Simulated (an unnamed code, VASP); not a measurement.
# Timings for La2ScAs3: PBEsol and r²SCAN

The system is a crystal of composition La2ScAs3. A relaxation of cell and atoms at the r²SCAN+rVV10 level (6 atoms, 6×6×4 k mesh) finished in 7.1 min in the unnamed code, on 2 threads of an Arm Neoverse V2.

Starting cell: 6 atoms, space group Cm, edges of 5.851, 5.851 and 7.500 Å, angles of 111.6°, 111.6° and 40°, 25.30 Å³ per atom. Relaxation of cell and atoms, run with the unnamed code. Further output: fields on a grid. Settings: plane waves to 500 eV with PAW; a 6×6×4 k mesh; no spin polarisation. r²SCAN+rVV10 took 7.1 min on 2 threads of an Arm Neoverse V2. Result: relaxed volume 26.41 Å³/atom, no gap.

The cell is the same as at the start above. Single point with forces and stress, run with VASP 6.6.1. Settings: plane waves to 520 eV with PAW (As, La, Sc_sv); a 6×6×4 k mesh; no spin polarisation; PBEsol. Result: no gap, pressure 0.1 GPa, largest force 0.030 eV/Å.

The r²SCAN+rVV10 run was launched with `dft run input.yaml --threads 2 --pin off --max-ram 2211MiB --backend cpu --events-out ev --progress --plain --runs-dir out`.

Times are wall-clock times, each measured once on a host shared with other jobs, which makes it rough. The times of the unnamed code are those of a development build of December 2026. Results belong to these settings; their convergence is not shown here.
